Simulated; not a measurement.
Co19Al at 2 levels of theory: results, times and hardware

The system is a slab of composition Co19Al. A relaxation of the atoms at the r²SCAN+rVV10 level (20 atoms, 12×12×1 k mesh) finished in 14 min, on 4 threads of an Intel Xeon 6975P-C (Granite Rapids).

Starting cell: 20 atoms, edges of 4.937, 4.937 and 19.967 Å, angles of 90°, 90° and 120°. Relaxation of the atoms, run with an electronic-structure code. Further output: populations and fields on a grid. Settings: plane waves to 500 eV with PAW (an earlier set); a 12×12×1 k mesh; spin-polarised. r²SCAN+rVV10 took 14 min on 4 threads of an Intel Xeon 6975P-C (Granite Rapids). Result: no gap, net moment 32.34 μB.

Another structure of this composition, at the start: 20 atoms, edges of 4.857, 4.857 and 19.838 Å, angles of 90°, 90° and 120°. Relaxation of the atoms, computed with an electronic-structure code. Further output: populations. Settings: plane waves to 420 eV with PAW (an earlier set); a 9×9×1 k mesh; spin-polarised. LDA took 47 s on one NVIDIA H100 GPU and 2 threads of an AMD EPYC 7R13 (Zen 3). Result: no gap, net moment 28.36 μB.

The r²SCAN+rVV10 run was launched with:
    dft run input.yaml --threads 4 --pin off --max-ram 12288MiB --backend cpu --events-out ev --progress --plain --runs-dir out

Times are wall-clock times, each measured once on a host shared with other jobs, which makes it rough. Other jobs may have used the GPU too. The times of the program are those of a development build of December 2026. With spin, its times can include a search for a lower state. Some runs may not have reached the lowest state. The results hold for the settings shown, and need not be converged.
